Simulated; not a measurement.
# Ti2Se4: results and run times by method

Ti2Se4 has 6 atoms, and is taken here with a charge of −1 and with spin multiplicity 2. A run at the PBE0-D4/def2-TZVPD level (324 basis functions) took 67 s, on 4 threads of an Intel Xeon Platinum 8488C (Sapphire Rapids). Every run below took under five minutes.

Neighbour distances: Se–Se 2.42 Å, Ti–Se 2.37 to 2.78 Å, Ti–Ti 2.39 Å. Single points, computed with an electronic-structure code. Settings: def2-TZVPD (324 functions); unrestricted; no search from other starts. Each run used 4 threads of an Intel Xeon Platinum 8488C (Sapphire Rapids).
- PBE-D4 (started from an earlier run): 15 s; energy −11303.65445 hartree
- r²SCAN-D4 (started from an earlier run): 38 s; energy −11305.40668 hartree
- PBE0-D4: 67 s; energy −11303.95267 hartree

No ratio to PBE-D4 is drawn for r²SCAN-D4 or PBE0-D4, because of different settings or a start from an earlier run. The highest filled level lies above zero in at least one run, where the extra charge is then held only by the finite basis. ⟨S²⟩ of the unrestricted determinant reaches 1.03, against 0.75 for a pure spin state.

The PBE0-D4 run was launched with `dft run in.yaml --threads 4 --pin off --events-out ev --progress --plain --max-ram 8704MiB`.

Times are wall-clock times, each measured once on a host shared with other jobs, which makes it rough. The program was a development build of December 2026, and later builds may differ in speed. Results belong to these settings; their convergence is not shown here.
